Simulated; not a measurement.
# The cost of calculations on C6H18Mo2O6

C6H18Mo2O6 has 32 atoms, and is taken here with a charge of −1 and with spin multiplicity 2. A run at the PBE0-D4/def2-SVP level (320 basis functions) took 42 s, on 4 threads of an AMD EPYC 9R45 (Zen 5). Every run below took under a minute.

Neighbour distances: Mo–Mo 2.21 Å, Mo–O 1.89 to 1.92 Å, C–O 1.40 to 1.41 Å, C–H 1.10 to 1.11 Å. Single points, computed with an electronic-structure code. Settings: def2-SVP (320 functions); unrestricted; no search from other starts; core potential. Hardware for each run: 4 threads of an AMD EPYC 9R45 (Zen 5).
- PBE-D4 (started from an earlier run): 23 s; energy −826.17854 hartree
- PBE0-D4: 42 s; energy −826.08634 hartree

No ratio is drawn from the two times, since the runs differ in settings. The highest filled level lies above zero in at least one run, where the extra charge is then held only by the finite basis.

The PBE0-D4 run was launched with `dft run in.yaml --threads 4 --pin off --events-out ev --progress --plain --max-ram 6963MiB`.

Each time is the wall time of a single run on a shared host, where other jobs can slow it. The times of the program are those of a development build of December 2026. The results hold for the settings shown, and need not be converged.
